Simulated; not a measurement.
# Timings for ZnP2: r²SCAN, HSE06 and more

The system is a periodic cell of composition ZnP2. A run at the HSE06 level (24 atoms, 4×4×2 k mesh) took 21 min, on 6 threads of an Intel Xeon Platinum 8259CL (Cascade Lake).

Cell: 24 atoms, space group P4_32_12, edges of 5.059, 5.059 and 18.431 Å, angles of 90°, 19.66 Å³ per atom. Single points with forces, stress, DOS, Bader charges, populations and fields on a grid, computed with an electronic-structure code. Settings: no spin polarisation. Each one ran with 6 threads of an Intel Xeon Platinum 8259CL (Cascade Lake).
- r²SCAN (plane waves to 500 eV with PAW (an earlier set); 6×6×2 mesh; also bands on a path): 4.5 min; gap 1.64 eV, pressure 0.0 GPa, largest force 0.010 eV/Å
- HSE06 (plane waves to 420 eV with PAW (an earlier set); 4×4×2 mesh; also bands on a path): 21 min; gap 2.18 eV, pressure 1.0 GPa, largest force 0.242 eV/Å
- PBE0 (plane waves to 420 eV with PAW (an earlier set); 4×4×2 mesh): 9.6 min; gap 2.86 eV, pressure 0.8 GPa, largest force 0.246 eV/Å

No ratio to r²SCAN is drawn for HSE06 or PBE0, since the runs differ in settings.

Starting cell: 24 atoms, space group P4_32_12, edges of 5.066, 5.066 and 18.532 Å, angles of 90°, 19.82 Å³ per atom. Relaxation of cell and atoms, run with an electronic-structure code. Settings: plane waves to 500 eV with PAW (an earlier set); a 6×6×2 k mesh; no spin polarisation. r²SCAN took 2.9 min on 6 threads of an Intel Xeon Platinum 8259CL (Cascade Lake). Result: relaxed volume 19.66 Å³/atom, gap 1.64 eV.

The HSE06 run was launched with `dft run input.yaml --threads 6 --pin off --max-ram 14336MiB --backend cpu --events-out ev --progress --plain --runs-dir out`.

Each time is the wall time of a single run on a host shared with other jobs, which makes it rough. The program was a development build of December 2026, and later builds may differ in speed. Gaps are read on the k mesh, which can miss the band edges. Results belong to these settings; their convergence is not shown here.
